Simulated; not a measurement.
# Timings for Tl3Ge: PBE, HSE06 and more

The system is a crystal of composition Tl3Ge. A run at the HSE06 level (4 atoms, 4×4×4 k mesh) needed 38 s, on 2 threads of an Intel Xeon Platinum 8488C (Sapphire Rapids).

Cell: 4 atoms, space group I4/mmm, edges of 5.470 Å, angles of 121.5°, 121.5° and 87.4°, 28.24 Å³ per atom. Single points with forces and stress, run with an electronic-structure code. Settings: plane waves to 420 eV with PAW; no spin polarisation.

| Method | k mesh | Gap (eV) | Pressure (GPa) | Wall time | Hardware | Notes |
| --- | --- | --- | --- | --- | --- | --- |
| LDA | 7×7×7 | none | −4.2 | 7.1 s | 1 thread, Intel Xeon at 2.3 GHz |  |
| PBE | 6×6×6 | none | −0.1 | 6.5 s | 1 thread, Arm Neoverse V1 |  |
| HSE06 | 4×4×4 | none | −0.3 | 38 s | 2 threads, Intel Xeon Platinum 8488C (Sapphire Rapids) | also fields on a grid |

No ratio to PBE is drawn for HSE06, since the runs differ in hardware and settings.

The HSE06 run was launched with `dft run input.yaml --threads 2 --pin off --max-ram 5632MiB --backend cpu --events-out ev --progress --plain --runs-dir out`.

Times are wall-clock times, each measured once on a host shared with other jobs, which makes it rough. The program was a development build of December 2026, and later builds may differ in speed. The results hold for the settings shown, and need not be converged.
